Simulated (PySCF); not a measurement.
# C4H9FO3S at 2 levels of theory: results, times and hardware

C4H9FO3S (SMILES CC(CCF)S(=O)(=O)O) has 18 atoms, and is taken here as neutral and with spin multiplicity 1. An NMR calculation at the PBE0/pcSseg-1 level (205 basis functions) needed 35 s in PySCF, on 1 thread of an Arm Neoverse V1.

Neighbour distances include: S–O 1.45 to 1.63 Å, C–S 1.80 Å, C–F 1.38 Å, C–C 1.51 to 1.53 Å. NMR calculations, computed with PySCF 2.14.0 (with in-house routines). Settings: pcSseg-1 (205 functions); density fitting. Each one ran with 1 thread of an Arm Neoverse V1.

| Method | Mean C shielding (ppm) | Mean H shielding (ppm) | HOMO–LUMO gap (eV) | Wall time | Notes |
| --- | --- | --- | --- | --- | --- |
| PBE0 | 136.2 | 28.49 | 9.64 | 35 s | also field gradients |
| WP04 | 121.5 | 28.74 | 8.72 | 46 s |  |

No ratio is drawn from the two times, since the runs differ in settings.

Times are wall-clock times, each measured once on a host shared with other jobs, which makes it rough. Results belong to these settings; their convergence is not shown here.
